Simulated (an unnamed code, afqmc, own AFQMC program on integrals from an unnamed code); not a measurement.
# CH5ClGaSe at 8 levels of theory: results, times and hardware

CH5ClGaSe has 9 atoms, and is taken here as neutral and with spin multiplicity 2. A run at the CCSD(T)/def2-QZVPP level (455 basis functions) finished in 2.7 min in the unnamed code, on one NVIDIA H100 GPU and 1 thread of an AMD EPYC 7R13 (Zen 3).

Neighbour distances include: Ga–Se 2.86 Å, Ga–Cl 2.22 Å, Ga–C 2.00 Å, Se–H 1.47 Å. Single points, computed with the unnamed code. Settings: unrestricted. Each run used one NVIDIA H100 GPU and 1 thread of an AMD EPYC 7R13 (Zen 3).

| Method | Basis | Energy (hartree) | Correlation energy (hartree) | Wall time | Notes |
| --- | --- | --- | --- | --- | --- |
| PBE | def2-TZVP (194 functions) | −4826.87795 | – | 2.8 s |  |
| r²SCAN | def2-TZVP (194 functions) | −4827.70464 | – | 3.5 s |  |
| B3LYP | def2-TZVP (194 functions) | −4827.88664 | – | 3.1 s |  |
| PBE0 | def2-TZVP (194 functions) | −4827.04023 | – | 3.6 s |  |
| ωB97M-V | def2-TZVP (194 functions) | −4827.48306 | – | 6.5 s |  |
| B2PLYP | def2-TZVP (194 functions) | −4826.77121 | – | 3.7 s | 34 frozen orbitals |
| CCSD(T) | def2-TZVPP (239 functions) | −4824.12315 | −0.68358 | 8.5 s | 34 frozen orbitals |
| CCSD(T) | def2-QZVPP (455 functions) | −4824.27322 | −0.73144 | 2.7 min | 34 frozen orbitals |

No ratio to PBE/def2-TZVP is drawn for the higher levels, because of different settings or searches for a lower state.

The geometry is the same as above. Single point, run with afqmc (an in-house AFQMC program). Settings: def2-SVP (121 functions); unrestricted; 25 correlated electrons; integrals made beforehand. AFQMC/CISD (phaseless, with the CISD trial state; statistical error 0.29 millihartree), on one NVIDIA H100 GPU and 2 threads of an AMD EPYC 7R13 (Zen 3). Result: energy −4823.22140 hartree.

The CCSD(T)/def2-QZVPP run was launched with `dft run in.yaml --threads 1 --pin off --events-out ev --progress --plain --max-ram 24576MiB --backend cuda --devices 0, --max-vram 18GiB`.

Each time is the wall time of a single run on a shared host, where other jobs can slow it. Other jobs may have used the GPU too. The unnamed code was a development build of December 2026, and later builds may differ in speed. Unless noted, its times include a search for a lower state from other starts. Results belong to these settings; their convergence is not shown here.
